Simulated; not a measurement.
# The cost of calculations on Al2H3O

Al2H3O has 6 atoms, and is taken here with a charge of −1 and with spin multiplicity 1. A run at the CCSD(T)/def2-TZVPPD level (187 basis functions) took 21 s, on 2 threads of an Arm Neoverse V2. Every run below took under a minute.

Neighbour distances: Al–Al 2.60 Å, Al–O 1.76 Å, Al–H 1.65 Å, O–H 0.96 Å. Single points, computed with an electronic-structure code. Settings: def2-TZVPPD (187 functions). Hardware for each run: 2 threads of an Arm Neoverse V2.

| Method | Energy (hartree) | Correlation energy (hartree) | HOMO–LUMO gap (eV) | Wall time | Notes |
| --- | --- | --- | --- | --- | --- |
| PBE-D4 | −561.63076 | – | – | 1.6 s |  |
| r²SCAN-D4 | −561.88472 | – | – | 3.4 s |  |
| B3LYP-D4 | −562.03782 | – | – | 2.5 s |  |
| PBE0-D4 | −561.66906 | – | 2.28 | 2.2 s |  |
| ωB97M-V | −561.91029 | – | – | 8.5 s |  |
| CCSD(T) | −560.97762 | −0.47033 | – | 21 s | 11 frozen orbitals |

On like hardware and at like settings, r²SCAN-D4 took about 2.1 times as long as PBE-D4, ωB97M-V about 5.2 times and CCSD(T) about 13 times. The highest filled level lies above zero in at least one run, where the extra charge is then held only by the finite basis.

The CCSD(T) run was launched with `dft run in.yaml --threads 2 --pin off --events-out ev --progress --plain --max-ram 4352MiB`.

Times are wall-clock times, each measured once on a shared host, where other jobs can slow it. The program was a development build of December 2026, and later builds may differ in speed. Unless noted, its times include a search for a lower state from other starts. Results belong to these settings; their convergence is not shown here.
